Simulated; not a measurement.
# B2Cl at 3 levels of theory: results, times and hardware

B2Cl has 3 atoms, and is taken here with a charge of −1 and with spin multiplicity 3, which need not be its ground state. A run at the PBE0-D4/def2-TZVPD level (120 basis functions) needed 2.3 s, on 4 threads of an Arm Neoverse V2.

Neighbour distances: B–Cl 1.69 Å, B–B 1.53 Å. Single points, computed with an electronic-structure code. Settings: def2-TZVPD (120 functions); unrestricted; no search from other starts. Hardware for each run: 4 threads of an Arm Neoverse V2.
- PBE-D4 (started from an earlier run): 1.7 s; energy −509.55334 hartree
- r²SCAN-D4 (started from an earlier run): 4.7 s; energy −509.75733 hartree
- PBE0-D4: 2.3 s; energy −509.59639 hartree

No ratio to PBE-D4 is drawn for r²SCAN-D4 or PBE0-D4, because of different settings or a start from an earlier run. The highest filled level lies above zero in at least one run, where the extra charge is then held only by the finite basis.

The PBE0-D4 run was launched with `dft run in.yaml --threads 4 --pin off --events-out ev --progress --plain --max-ram 3916MiB`.

Times are wall-clock times, each measured once on a shared host, where other jobs can slow it. The times of the program are those of a development build of December 2026. The results hold for the settings shown, and need not be converged.
